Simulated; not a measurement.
# Sn2GeN2 at 2 levels of theory: results, times and hardware

The system is a periodic cell of composition Sn2GeN2. A run at the r²SCAN level (5 atoms, 12×12×4 k mesh) finished in 3.3 min, on 1 thread of an Intel Xeon Platinum 8259CL (Cascade Lake). Every run below took under five minutes.

Cell: 5 atoms, edges of 3.142, 3.142 and 9.871 Å, angles of 99.5°, 99.5° and 60.2°, 16.60 Å³ per atom. Single points with forces, stress, bands on a path, DOS, Bader charges, populations and fields on a grid, computed with an electronic-structure code. Settings: a 12×12×4 k mesh; no spin polarisation. Each run used 1 thread of an Intel Xeon Platinum 8259CL (Cascade Lake).
- PBE (plane waves to 420 eV with PAW): 2.5 min; no gap, pressure 0.0 GPa, largest force 0.004 eV/Å
- r²SCAN (plane waves to 500 eV with PAW): 3.3 min; no gap, pressure −4.2 GPa, largest force 0.278 eV/Å

No ratio is drawn from the two times, since the runs differ in settings.

The r²SCAN run was launched with `dft run input.yaml --threads 1 --pin off --max-ram 2560MiB --backend cpu --events-out ev --progress --plain --runs-dir out`.

Each time is the wall time of a single run on a shared host, where other jobs can slow it. The program was a development build of December 2026, and later builds may differ in speed. Results belong to these settings; their convergence is not shown here.
